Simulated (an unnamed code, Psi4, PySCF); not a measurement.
# What PBE cost for CH5B

CH5B (SMILES [BH2-]C) has 7 atoms, and is taken here with a charge of −1 and with spin multiplicity 2.

Neighbour distances: B–C 1.64 Å, C–H 1.10 to 1.11 Å, B–H 1.24 to 1.25 Å. Single points, computed with the unnamed code. Settings: STO-3G (15 functions); unrestricted. Each one ran with 1 thread of an Arm Neoverse V1.

| Method | Energy (hartree) | Correlation energy (hartree) | Wall time | Notes |
| --- | --- | --- | --- | --- |
| PBE | −64.86215 | – | 1.7 s |  |
| SVWN5 | −64.25182 | – | 1.0 s |  |
| r²SCAN | −64.93567 | – | 3.6 s |  |
| HF | −64.46373 | – | 0.08 s |  |
| B3LYP | −64.98773 | – | 1.8 s |  |
| PBE0 | −64.88951 | – | 1.7 s |  |
| ωB97M-V | −64.93423 | – | 20 s |  |
| B2PLYP | −64.83145 | – | 1.7 s | 2 frozen orbitals |
| MP2 | −64.54733 | −0.08359 | 0.10 s | 2 frozen orbitals |
| RPA@PBE | −64.64371 | −0.18622 | 1.9 s | 2 frozen orbitals |
| CCSD(T) | −64.58169 | −0.11796 | 0.20 s | 2 frozen orbitals |
| CCSDT | −64.58190 | −0.11817 | 0.75 s | 2 frozen orbitals |
| CCSDT(Q) | −64.58194 | −0.11821 | 1.0 s | 2 frozen orbitals |
| CCSDTQ | −64.58194 | −0.11821 | 35 s | 2 frozen orbitals |
| full CI | −64.58193 | – | 26 s | 2 frozen orbitals |

No ratio to PBE is drawn for the higher levels, because of different settings or searches for a lower state. CCSDTQ lies 0.25 millihartree below CCSD(T).

The geometry is the same as above. Single points, computed with Psi4 1.11.

| Method | Basis | Energy (hartree) | Correlation energy (hartree) | Notes |
| --- | --- | --- | --- | --- |
| BLYP | def2-SVPD (80 functions) | −65.81430 | – | unrestricted; also forces |
| r²SCAN | def2-SVPD (80 functions) | −65.82009 | – | unrestricted; also forces |
| HF | def2-SVPD (80 functions) | −65.34670 | – | unrestricted |
| B3LYP | 6-31G* (38 functions) | −65.89551 | – | unrestricted |
| MP2 | def2-SVPD (80 functions) | −65.61185 | −0.26515 | 2 frozen orbitals; unrestricted |
| CISD | def2-SVP (53 functions) | −65.62261 | −0.26430 | 2 frozen orbitals; restricted open-shell; DKH2 |
| CCSD | def2-SVPD (80 functions) | −65.64830 | −0.30160 | 2 frozen orbitals; unrestricted |

The highest filled level lies above zero in at least one run, where the extra charge is then held only by the finite basis. MP2/def2-SVPD gives 88 % of the correlation energy of CCSD/def2-SVPD.

The geometry is the same as above. Single points, computed with PySCF 2.14.0. Settings: STO-3G (15 functions); unrestricted. Each one ran with 1 thread of an Arm Neoverse V1.

| Method | Energy (hartree) | Correlation energy (hartree) | Notes |
| --- | --- | --- | --- |
| PBE | −64.86215 | – |  |
| r²SCAN | −64.93567 | – |  |
| PBE0 | −64.88951 | – |  |
| B2PLYP | −64.83145 | – | 2 frozen orbitals |
| MP2 | −64.54733 | −0.08359 | 2 frozen orbitals |
| CISD | −64.57515 | −0.11142 | 2 frozen orbitals |
| CCSD(T) | −64.58169 | −0.11796 | 2 frozen orbitals |
| CCSDT | −64.58190 | −0.11817 | 2 frozen orbitals |

The highest filled level lies above zero in at least one run, where the extra charge is then held only by the finite basis. CCSDT lies 0.21 millihartree below CCSD(T).

The CCSD/def2-SVPD run was launched with `psi4 -i input.inp -o input.out -n 1`.

Times are wall-clock times, each measured once on a host shared with other jobs, which makes it rough. The times of the unnamed code are those of a development build of December 2026. Unless noted, its times include a search for a lower state from other starts. The results hold for the settings shown, and need not be converged.
